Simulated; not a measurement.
What r²SCAN and CCSD(T) cost for CH7NOSi3

CH7NOSi3 (SMILES N#C[Si](O)([SiH3])[SiH3]) has 13 atoms, and is taken here as neutral and with spin multiplicity 1. A run at the CCSD(T)/def2-SVP level (131 basis functions) needed 7.8 s, on 2 threads of an Intel Xeon 6975P-C (Granite Rapids).

Neighbour distances include: Si–Si 2.35 Å, Si–O 1.67 Å, Si–C 1.86 Å, C–N 1.16 Å. Single points, run with an electronic-structure code. Each run used 2 threads of an Intel Xeon 6975P-C (Granite Rapids).

Method   Basis                       Energy (hartree)  Correlation energy (hartree)  Wall time  Notes
MP2      def2-TZVPP (317 functions)  −1039.14241       −0.94436                      8.1 s      18 frozen orbitals
CCSD(T)  def2-SVP (131 functions)    −1038.52556       −0.84959                      7.8 s      18 frozen orbitals

No cost ratio is given, since the runs differ in settings.

Another geometry was used too. Neighbour distances include: Si–Si 2.33 Å, Si–O 1.64 Å, Si–C 1.87 Å, C–N 1.15 Å. Single point, computed with an electronic-structure code. Settings: def2-SVP (131 functions); no search from other starts. r²SCAN-D4 took 1.4 s on 2 threads of an Intel Xeon 6975P-C (Granite Rapids). Result: energy −1040.20557 hartree, HOMO–LUMO gap 5.10 eV.

The CCSD(T)/def2-SVP run was launched with:
    dft run input.yaml --threads 2 --pin off --max-ram 5220MiB --events-out events.jsonl --progress --plain --runs-dir runs

Times are wall-clock times, each measured once on a host shared with other jobs, which makes it rough. The program was a development build of December 2026, and later builds may differ in speed. Unless noted, its times include a search for a lower state from other starts. The results hold for the settings shown, and need not be converged.
